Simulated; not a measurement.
What BLYP and CCSD(T) cost for C4H7Ga

C4H7Ga has 12 atoms, and is taken here as neutral and with spin multiplicity 1. A run at the CCSD(T)/def2-TZVPP level (270 basis functions) took 4.5 min, on 4 threads of an Arm Neoverse V1. Every run below took under five minutes.

Neighbour distances: Ga–C 1.95 Å, C–C 1.30 to 1.50 Å, Ga–H 1.57 Å, C–H 1.09 Å. Single points, run with an electronic-structure code. Each run used 4 threads of an Arm Neoverse V1.

Method     Basis                       Energy (hartree)  Correlation energy (hartree)  HOMO–LUMO gap (eV)  Dipole (D)  Wall time  Notes
BLYP-D4    def2-TZVPP (270 functions)  −2081.48939       –                             3.19                –           2.4 s
revPBE-D4  def2-TZVPP (270 functions)  −2081.31925       –                             3.30                –           2.1 s
B97M-V     def2-TZVPP (270 functions)  −2081.11828       –                             3.57                –           11 s
r²SCAN-D4  def2-TZVPP (270 functions)  −2081.36907       –                             3.66                0.99        5.5 s      also forces
BHLYP-D4   def2-TZVPP (270 functions)  −2081.35968       –                             6.90                –           3.8 s
HSE06-D4   def2-TZVPP (270 functions)  −2081.02162       –                             4.38                –           4.0 s
PBE0-D4    def2-TZVPP (270 functions)  −2081.03224       –                             5.14                –           3.6 s
PBE-QIDH   def2-TZVPP (270 functions)  −2080.65951       –                             –                   –           7.0 s      13 frozen orbitals
MP2        def2-QZVPP (527 functions)  −2079.99374       −1.16343                      –                   –           30 s       13 frozen orbitals
RPA@PBE    def2-TZVPP (270 functions)  −2080.15186       −1.43712                      –                   –           6.5 s      13 frozen orbitals
CCSD(T)    def2-TZVPP (270 functions)  −2079.73515       −0.95214                      –                   –           4.5 min    13 frozen orbitals

At the same numerical settings on the same kind of machine, PBE-QIDH/def2-TZVPP took about 3.0 times as long as BLYP-D4/def2-TZVPP, RPA@PBE/def2-TZVPP about 2.8 times and CCSD(T)/def2-TZVPP about 110 times. No ratio to BLYP-D4/def2-TZVPP is drawn for r²SCAN-D4/def2-TZVPP or MP2/def2-QZVPP, since the runs differ in settings.

The CCSD(T)/def2-TZVPP run was launched with:
    dft run in.yaml --threads 4 --pin off --events-out ev --progress --plain --max-ram 10444MiB

Times are wall-clock times, each measured once on a host shared with other jobs, which makes it rough. The program was a development build of December 2026, and later builds may differ in speed. Unless noted, its times include a search for a lower state from other starts. The results hold for the settings shown, and need not be converged.
